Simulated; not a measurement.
# Timings for C2HBF3: r²SCAN, CCSD(T) and more

C2HBF3 (SMILES [C]=C[B-](F)(F)F) has 7 atoms, and is taken here with a charge of −1 and with spin multiplicity 1. A run at the CCSD(T)/def2-SVPD level (137 basis functions) finished in 45 s, on 2 threads of an Arm Neoverse V1.

Neighbour distances: B–F 1.39 to 1.41 Å, C–C 1.28 Å, B–C 1.70 Å, C–H 1.09 Å. Single points, computed with an electronic-structure code. Each one ran with 2 threads of an Arm Neoverse V1.

| Method | Basis | Energy (hartree) | Correlation energy (hartree) | HOMO–LUMO gap (eV) | Wall time | Notes |
| --- | --- | --- | --- | --- | --- | --- |
| PBE0 | def2-TZVPD (240 functions) | −401.07948 | – | 5.94 | 7.8 s | also forces |
| MP2 | def2-TZVPPD (248 functions) | −400.76677 | −1.14992 | – | 7.5 s | 6 frozen orbitals |
| CCSD(T) | def2-SVPD (137 functions) | −400.12289 | −0.97919 | – | 45 s | 6 frozen orbitals |

No ratio to PBE0/def2-TZVPD is drawn for MP2/def2-TZVPPD or CCSD(T)/def2-SVPD, since the runs differ in settings.

Another geometry was used too. Neighbour distances: B–F 1.38 to 1.40 Å, C–C 1.26 Å, B–C 1.73 Å, C–H 1.08 Å. Single point, run with an electronic-structure code. Settings: def2-SVPD (137 functions); no search from other starts. r²SCAN-D4 took 2.5 s on 2 threads of an Arm Neoverse V1. Result: energy −400.84532 hartree.

The CCSD(T)/def2-SVPD run was launched with `dft run input.yaml --threads 2 --pin off --max-ram 4350MiB --events-out events.jsonl --progress --plain --runs-dir runs`.

Each time is the wall time of a single run on a shared host, where other jobs can slow it. The program was a development build of December 2026, and later builds may differ in speed. Unless noted, its times include a search for a lower state from other starts. The results hold for the settings shown, and need not be converged.
